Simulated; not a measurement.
# Timings for C3H6O3Si: r²SCAN, CCSD(T) and more

C3H6O3Si (SMILES O=C1CO[SiH2]CO1) has 13 atoms, and is taken here as neutral and with spin multiplicity 1. A run at the CCSD(T)/def2-SVP level (132 basis functions) needed 24 s, on 4 threads of an Arm Neoverse V1. Every run below took under a minute.

Neighbour distances include: Si–O 1.67 Å, Si–C 1.89 Å, C–O 1.20 to 1.43 Å, C–C 1.53 Å. Single points, run with an electronic-structure code. Each one ran with 4 threads of an Arm Neoverse V1.

| Method | Basis | Energy (hartree) | Correlation energy (hartree) | Wall time | Notes |
| --- | --- | --- | --- | --- | --- |
| MP2 | def2-TZVPP (312 functions) | −632.09513 | −1.29411 | 7.8 s | 11 frozen orbitals |
| CCSD(T) | def2-SVP (132 functions) | −631.39854 | −1.11256 | 24 s | 11 frozen orbitals |

No ratio is drawn from the two times, since the runs differ in settings.

Another geometry was used too. Neighbour distances include: Si–O 1.63 Å, Si–C 1.91 Å, C–O 1.20 to 1.43 Å, C–C 1.53 Å. Single point, run with an electronic-structure code. Settings: def2-SVP (132 functions); no search from other starts. r²SCAN-D4 took 1.9 s on 4 threads of an Arm Neoverse V1. Result: energy −632.55520 hartree.

The CCSD(T)/def2-SVP run was launched with `dft run input.yaml --threads 4 --pin off --max-ram 7830MiB --events-out events.jsonl --progress --plain --runs-dir runs`.

Times are wall-clock times, each measured once on a host shared with other jobs, which makes it rough. The program was a development build of December 2026, and later builds may differ in speed. Unless noted, its times include a search for a lower state from other starts. The results hold for the settings shown, and need not be converged.
